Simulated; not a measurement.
# What HF and r²SCAN cost for CHLiS

CHLiS (SMILES [Li][C]#[SH]) has 4 atoms, and is taken here as neutral and with spin multiplicity 1. A run at the r²SCAN-D4/def2-SVP level (46 basis functions) took 1.2 s, on 1 thread of an Arm Neoverse V1. Every run below took under ten seconds.

Neighbour distances: C–S 1.57 Å, Li–C 1.85 Å, S–H 1.56 Å. Single points, computed with an electronic-structure code. Each run used 1 thread of an Arm Neoverse V1.

| Method | Basis | Energy (hartree) | Wall time | Notes |
| --- | --- | --- | --- | --- |
| r²SCAN-D4 | def2-SVP (46 functions) | −444.08220 | 1.2 s | no search from other starts |
| HF | STO-3G (20 functions) | −438.30594 | 0.14 s |  |

No cost ratio is given, since the runs differ in settings.

The r²SCAN-D4/def2-SVP run was launched with `dft run input.yaml --threads 1 --pin off --max-ram 2610MiB --events-out events.jsonl --progress --plain --runs-dir runs`.

Times are wall-clock times, each measured once on a host shared with other jobs, which makes it rough. The times of the program are those of a development build of December 2026. Unless noted, its times include a search for a lower state from other starts. Results belong to these settings; their convergence is not shown here.
